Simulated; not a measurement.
# Hg3InO2 at 2 levels of theory: results, times and hardware

The system is a crystal of composition Hg3InO2. A run at the r²SCAN level (6 atoms, 12×12×4 k mesh) took 52 s, on 1 thread of an Arm Neoverse V2.

Cell: 6 atoms, space group P-3m1, edges of 3.417, 3.417 and 11.290 Å, angles of 90°, 90° and 120°, 19.03 Å³ per atom. Single points with forces and stress, run with an electronic-structure code. Settings: a 12×12×4 k mesh; no spin polarisation. Hardware for each run: 1 thread of an Arm Neoverse V2.

| Method | Basis | Gap (eV) | Pressure (GPa) | Largest force (eV/Å) | Wall time | Notes |
| --- | --- | --- | --- | --- | --- | --- |
| PBE | PAW, 420 eV | none | 0.0 | 0.001 | 1.9 min | also bands on a path, DOS, Bader charges, populations and fields on a grid |
| r²SCAN | PAW, 500 eV | none | −3.4 | 0.168 | 52 s |  |

No ratio is drawn from the two times, since the runs differ in settings.

The r²SCAN run was launched with `dft run input.yaml --threads 1 --pin off --max-ram 2560MiB --backend cpu --events-out ev --progress --plain --runs-dir out`.

Each time is the wall time of a single run on a host shared with other jobs, which makes it rough. The program was a development build of December 2026, and later builds may differ in speed. The results hold for the settings shown, and need not be converged.
